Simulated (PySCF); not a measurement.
# C7H13NO at 2 levels of theory: results, times and hardware

C7H13NO (SMILES C=CC(=O)N(C)C(C)C) has 22 atoms, and is taken here as neutral and with spin multiplicity 1. A run at the PBE0/pcSseg-1 level (218 basis functions) took 34 s in PySCF, on 1 thread of an Arm Neoverse N1.

Neighbour distances: C–O 1.22 Å, C–N 1.36 to 1.45 Å, C–C 1.32 to 1.53 Å, C–H 1.08 to 1.10 Å. NMR calculation, computed with PySCF 2.14.0 (with in-house routines). Settings: pcSseg-1 (218 functions); density fitting; continuum solvent, chloroform. BHandHLYP took 70 s on 1 thread of an Arm Neoverse N1. Result: mean C shielding 104.6 ppm, mean H shielding 28.86 ppm, HOMO–LUMO gap 8.72 eV.

Another geometry was used too. Neighbour distances: C–O 1.22 Å, C–N 1.36 to 1.46 Å, C–C 1.32 to 1.53 Å, C–H 1.08 to 1.10 Å. Single point, computed with PySCF 2.14.0 (with in-house routines). Settings: pcSseg-1 (218 functions); density fitting; continuum solvent, methanol. PBE0 took 34 s on 1 thread of an Arm Neoverse N1. Result: energy −404.02316 hartree, HOMO–LUMO gap 6.03 eV, dipole 5.03 D.

Each time is the wall time of a single run on a shared host, where other jobs can slow it. Results belong to these settings; their convergence is not shown here.
